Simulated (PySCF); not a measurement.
# C7H6FO at 2 levels of theory: results, times and hardware

C7H6FO (SMILES [CH2-]Oc1cccc(F)c1) has 15 atoms, and is taken here with a charge of −1 and with spin multiplicity 1. A run at the ωB97X-D3(BJ)/ma-def2-SVP level (192 basis functions) took 15 s in PySCF, on 1 thread of an Arm Neoverse V1. Every run below took under a minute.

Neighbour distances: C–F 1.36 Å, C–O 1.30 to 1.46 Å, C–C 1.38 to 1.42 Å, C–H 1.09 to 1.12 Å. Single points, computed with PySCF 2.14.0 (with in-house routines). Settings: density fitting. Hardware for each run: 1 thread of an Arm Neoverse V1.

| Method | Basis | Energy (hartree) | HOMO–LUMO gap (eV) | Wall time | Notes |
| --- | --- | --- | --- | --- | --- |
| M06 | 6-31G (93 functions) | −445.04770 | 3.61 | 9.6 s | continuum solvent, acetone |
| ωB97X-D3(BJ) | ma-def2-SVP (192 functions) | −445.29173 | 8.30 | 15 s | continuum solvent, acetonitrile |

No cost ratio is given, since the runs differ in settings.

Each time is the wall time of a single run on a shared host, where other jobs can slow it. Results belong to these settings; their convergence is not shown here.
